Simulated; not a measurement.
# The cost of calculations on C23H22N2S4

C23H22N2S4 has 51 atoms, and is taken here with a charge of −1 and with spin multiplicity 2. A run at the PBE0-D4/def2-TZVP level (1055 basis functions) finished in 25 s, on one NVIDIA H100 GPU and 2 threads of an AMD EPYC 7R13 (Zen 3). Every run below took under a minute.

Neighbour distances: C–S 1.75 to 1.77 Å, C–N 1.18 to 1.45 Å, C–C 1.40 to 1.50 Å, C–H 1.10 to 1.12 Å. Single points, run with an electronic-structure code. Settings: def2-TZVP (1055 functions); unrestricted; no search from other starts; density fitting. Each run used one NVIDIA H100 GPU and 2 threads of an AMD EPYC 7R13 (Zen 3).

| Method | Energy (hartree) | Wall time | Notes |
| --- | --- | --- | --- |
| PBE-D4 | −2590.54367 | 21 s | started from an earlier run |
| PBE0-D4 | −2590.72585 | 25 s |  |

No cost ratio is given, since the runs differ in settings. The highest filled level lies above zero in at least one run, where the extra charge is then held only by the finite basis.

The PBE0-D4 run was launched with `dft run in.yaml --threads 2 --pin off --events-out ev --progress --plain --max-ram 32768MiB --backend cuda --devices 0, --max-vram 18GiB`.

Each time is the wall time of a single run on a shared host, where other jobs can slow it. Other jobs may have used the GPU too. The times of the program are those of a development build of December 2026. Results belong to these settings; their convergence is not shown here.
